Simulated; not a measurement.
# What PBE and CCSD(T) cost for CHB2

CHB2 (SMILES B1=B[CH-]1) has 4 atoms, and is taken here with a charge of −1 and with spin multiplicity 1. A run at the CCSD(T)/def2-TZVPPD level (128 basis functions) took 7.0 s, on 2 threads of an Arm Neoverse V1. Every run below took under ten seconds.

Neighbour distances: B–C 1.35 to 1.72 Å, B–B 1.63 Å, C–H 1.08 Å. Single points, run with an electronic-structure code. Settings: def2-TZVPPD (128 functions). Each one ran with 2 threads of an Arm Neoverse V1.
- PBE-D4: 0.95 s; energy −88.14003 hartree
- r²SCAN-D4: 2.3 s; energy −88.20808 hartree
- B3LYP-D4: 1.2 s; energy −88.28253 hartree
- PBE0-D4: 1.0 s; energy −88.14582 hartree, HOMO–LUMO gap 2.60 eV
- ωB97M-V: 5.5 s; energy −88.23443 hartree
- CCSD(T) (3 frozen orbitals): 7.0 s; energy −88.04782 hartree, correlation energy −0.39881 hartree

With matching settings and hardware, ωB97M-V took about 2.4 times as long as r²SCAN-D4, and CCSD(T) about 3.1 times. The highest filled level lies above zero in at least one run, where the extra charge is then held only by the finite basis.

The CCSD(T) run was launched with `dft run in.yaml --threads 2 --pin off --events-out ev --progress --plain --max-ram 4352MiB`.

Times are wall-clock times, each measured once on a host shared with other jobs, which makes it rough. The program was a development build of December 2026, and later builds may differ in speed. Unless noted, its times include a search for a lower state from other starts. The results hold for the settings shown, and need not be converged.
